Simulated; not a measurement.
# What PBEsol and r²SCAN cost for Ge2SbP3

The system is a crystal of composition Ge2SbP3. A relaxation of cell and atoms at the r²SCAN+rVV10 level (6 atoms, 6×6×6 k mesh) took 75 s, on 2 threads of an Arm Neoverse V2. Every run below took under ten minutes.

Starting cell: 6 atoms, space group R-3m, edges of 5.833 Å, angles of 52.2°, 19.09 Å³ per atom. Relaxation of cell and atoms, run with an electronic-structure code. Settings: plane waves to 500 eV with PAW; a 6×6×6 k mesh; no spin polarisation. r²SCAN+rVV10 took 75 s on 2 threads of an Arm Neoverse V2. Result: relaxed volume 19.45 Å³/atom, no gap.

Starting cell: 6 atoms, space group P1, edges of 5.849, 5.913 and 5.866 Å, angles of 51.7°, 52.5° and 52.1°, 19.49 Å³ per atom. Relaxation of cell and atoms, run with an electronic-structure code. Settings: plane waves to 420 eV with PAW; a 4×4×4 k mesh; no spin polarisation. PBEsol took 7.6 min on 2 threads of an Arm Neoverse V2. Result: relaxed volume 20.88 Å³/atom, no gap.

The r²SCAN+rVV10 run was launched with `dft run input.yaml --threads 2 --pin off --max-ram 2211MiB --backend cpu --events-out ev --progress --plain --runs-dir out`.

Each time is the wall time of a single run on a host shared with other jobs, which makes it rough. The times of the program are those of a development build of December 2026. Results belong to these settings; their convergence is not shown here.
